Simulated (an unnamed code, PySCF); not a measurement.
# Timings for C3H5Cl3: LDA, CCSD(T) and more

C3H5Cl3 (SMILES ClCC(Cl)CCl) has 11 atoms, and is taken here as neutral and with spin multiplicity 1. A run at the CCSD(T)/def2-TZVPP level (289 basis functions) finished in 8.0 s in the unnamed code, on one NVIDIA H100 GPU and 2 threads of an AMD EPYC 7R13 (Zen 3).

Neighbour distances: C–Cl 1.77 to 1.79 Å, C–C 1.51 to 1.52 Å, C–H 1.09 Å. Single points, run with the unnamed code. Each one ran with one NVIDIA H100 GPU and 2 threads of an AMD EPYC 7R13 (Zen 3).

| Method | Basis | Energy (hartree) | Correlation energy (hartree) | HOMO–LUMO gap (eV) | Dipole (D) | Wall time | Notes |
| --- | --- | --- | --- | --- | --- | --- | --- |
| LDA | def2-TZVPP (289 functions) | −1492.46745 | – | 5.87 | – | 2.2 s |  |
| revPBE-D4 | def2-TZVPP (289 functions) | −1497.76555 | – | 6.02 | – | 2.2 s |  |
| B97M-V | def2-TZVPP (289 functions) | −1497.66620 | – | 6.80 | – | 3.6 s |  |
| r²SCAN-D4 | def2-TZVPP (289 functions) | −1497.86076 | – | 6.57 | 1.61 | 2.9 s | also forces |
| HSE06-D4 | def2-TZVPP (289 functions) | −1497.40542 | – | 7.76 | – | 3.6 s |  |
| PBE0-D4 | def2-TZVPP (289 functions) | −1497.43627 | – | 8.55 | – | 2.9 s |  |
| ωB97X-V | def2-TZVPP (289 functions) | −1497.78821 | – | 13.31 | – | 6.5 s |  |
| PBE-QIDH | def2-TZVPP (289 functions) | −1497.16214 | – | – | – | 3.6 s | 18 frozen orbitals |
| MP2 | cc-pV(Q+d)Z (507 functions) | −1496.31282 | −1.17512 | – | – | 4.1 s | 18 frozen orbitals |
| RPA@PBE | def2-TZVPP (289 functions) | −1496.80842 | −1.77725 | – | – | 4.1 s | 18 frozen orbitals |
| CCSD(T) | def2-TZVPP (289 functions) | −1496.29960 | −1.20297 | – | – | 8.0 s | 18 frozen orbitals |

No ratio to LDA/def2-TZVPP is drawn for the higher levels, because of different settings or a GPU on a shared host.

Another geometry was used too. Neighbour distances: C–Cl 1.78 to 1.79 Å, C–C 1.52 Å, C–H 1.09 Å. Single points, computed with PySCF 2.14.0. Each one ran with 1 thread of an Intel Xeon at 2.7 GHz.

| Method | Basis | Energy (hartree) | Correlation energy (hartree) | HOMO–LUMO gap (eV) | Dipole (D) | Notes |
| --- | --- | --- | --- | --- | --- | --- |
| r²SCAN | aug-cc-pVDZ (195 functions) | −1497.80640 | – | 6.48 | 1.68 | also forces |
| HF | def2-SVP (121 functions) | −1494.48868 | – | 16.02 | 1.85 | also forces |
| B3LYP | def2-SVP (121 functions) | −1497.44777 | – | 8.20 | 1.57 | also forces |
| CCSD(T) | def2-SVP (121 functions) | −1495.40465 | −0.91598 | – | – | 18 frozen orbitals |

No ratio to r²SCAN/aug-cc-pVDZ is drawn for B3LYP/def2-SVP or CCSD(T)/def2-SVP, since the runs differ in settings.

The CCSD(T)/def2-TZVPP run was launched with `dft run in.yaml --threads 2 --pin off --events-out ev --progress --plain --max-ram 22528MiB --backend cuda --devices 0, --max-vram 18GiB`.

Each time is the wall time of a single run on a host shared with other jobs, which makes it rough. Other jobs may have used the GPU too. The times of the unnamed code are those of a development build of December 2026. Unless noted, its times include a search for a lower state from other starts. Results belong to these settings; their convergence is not shown here.
